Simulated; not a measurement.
# What PBE and CCSD(T) cost for K4O2

K4O2 has 6 atoms, and is taken here as neutral and with spin multiplicity 1. A run at the CCSD(T)/def2-SVP level (124 basis functions) took 24 s, on 4 threads of an AMD EPYC 7B13 (Zen 3), building on an earlier run.

Neighbour distances: K–K 3.25 to 4.47 Å, K–O 2.30 to 2.47 Å. Single points, run with an electronic-structure code. Settings: no search from other starts; started from an earlier run. Each run used 4 threads of an AMD EPYC 7B13 (Zen 3).

| Method | Basis | Energy (hartree) | Correlation energy (hartree) | HOMO–LUMO gap (eV) | Wall time | Notes |
| --- | --- | --- | --- | --- | --- | --- |
| BLYP-D4 | def2-TZVP (194 functions) | −2550.24647 | – | 0.76 | 4.2 s |  |
| PBE-D4 | def2-TZVP (194 functions) | −2549.23551 | – | 0.80 | 4.1 s |  |
| r²SCAN-D4 | def2-TZVP (194 functions) | −2550.02858 | – | 1.06 | 7.0 s |  |
| B3LYP-D4 | def2-TZVP (194 functions) | −2550.30756 | – | 1.80 | 6.0 s |  |
| BHLYP-D4 | def2-TZVP (194 functions) | −2550.18513 | – | 3.31 | 5.5 s |  |
| PBE0-D4 | def2-TZVP (194 functions) | −2549.38958 | – | 2.09 | 5.5 s |  |
| B2PLYP | def2-TZVP (194 functions) | −2549.56065 | – | – | 9.5 s | 22 frozen orbitals |
| MP2 | def2-TZVP (194 functions) | −2547.58963 | −1.23459 | – | 4.5 s | 22 frozen orbitals |
| RPA@PBE | def2-TZVP (194 functions) | −2548.12107 | −1.84143 | – | 8.0 s | 22 frozen orbitals |
| CCSD(T) | def2-SVP (124 functions) | −2546.54848 | −0.68979 | – | 24 s | 22 frozen orbitals |

No ratio to PBE-D4/def2-TZVP is drawn for the higher levels, because of different settings or a start from an earlier run. The T1 diagnostic reaches 0.046, so coupled cluster is less dependable here than usual.

The CCSD(T)/def2-SVP run was launched with `dft run in.yaml --threads 4 --pin off --events-out ev --progress --plain --max-ram 3916MiB`.

Times are wall-clock times, each measured once on a host shared with other jobs, which makes it rough. The times of the program are those of a development build of December 2026. The results hold for the settings shown, and need not be converged.
